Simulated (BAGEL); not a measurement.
# C2H4N2O at 3 levels of theory: results, times and hardware

C2H4N2O (SMILES N=CC(N)=O) has 9 atoms, and is taken here as neutral and with spin multiplicity 1. A run at the B3LYP/6-31G* level (78 basis functions) finished in 12 s in BAGEL, on 1 thread of an Intel Xeon Platinum 8259CL (Cascade Lake).

Neighbour distances include: C–O 1.21 Å, C–N 1.26 to 1.34 Å, C–C 1.51 Å, N–H 1.00 to 1.02 Å. Single points, computed with BAGEL 1.2.2. Settings: 6-31G* (78 functions); density fitting with qzvpp-jkfit. Hardware for each run: 1 thread of an Intel Xeon Platinum 8259CL (Cascade Lake).
- HF: 1.6 s; energy −261.81816 hartree, HOMO–LUMO gap 13.96 eV, dipole 2.86 D
- B3LYP: 12 s; energy −263.32979 hartree, HOMO–LUMO gap 5.41 eV, dipole 2.53 D
- PBE0: 12 s; energy −263.03619 hartree, HOMO–LUMO gap 5.91 eV, dipole 2.55 D

No ratio to HF is drawn for B3LYP or PBE0, because of a very short run.

The B3LYP run was launched with `BAGEL_NUM_THREADS=1 BAGEL calc.json > calc.out`.

Each time is the wall time of a single run on a shared host, where other jobs can slow it. The results hold for the settings shown, and need not be converged.
